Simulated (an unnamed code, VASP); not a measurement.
The cost of calculations on Cs7VPb8Br24

The system is a supercell of composition Cs7VPb8Br24 with a charge of +2 per cell. A run at the HSE06 level (40 atoms, 1×1×1 shifted k mesh) took 35 s in the unnamed code, on one NVIDIA GB200 GPU and 8 threads of an Arm Neoverse V2.

Cell: 40 atoms, edges of 11.763 Å, angles of 90°, 40.69 Å³ per atom. Single point with forces, populations and analysis of states, computed with the unnamed code. Settings: plane waves to 420 eV with PAW; a 1×1×1 shifted k mesh; no spin polarisation; symmetry off. HSE06 took 35 s on one NVIDIA GB200 GPU and 8 threads of an Arm Neoverse V2. Result: gap 2.29 eV, largest force 0.365 eV/Å.

The cell is the same as above. Single point with forces, stress and fields on a grid, run with VASP 6.6.1. Settings: plane waves to 520 eV with PAW (Br, Cs_sv, Pb_d, V_sv); a 1×1×1 shifted k mesh; no spin polarisation; symmetry off; PBEsol. Result: largest force 0.057 eV/Å.

The HSE06 run was launched with:
    dft run in.yaml --threads 8 --pin off --max-ram 118750MiB --runs-dir r --events-out ev --progress --plain --backend cuda --devices 0, --max-vram 170GiB

Times are wall-clock times, each measured once on a host shared with other jobs, which makes it rough. Other jobs may have used the GPU too. The unnamed code was a development build of December 2026, and later builds may differ in speed. Gaps lie between the cell's highest filled and lowest empty level on the k mesh. The results hold for the settings shown, and need not be converged.
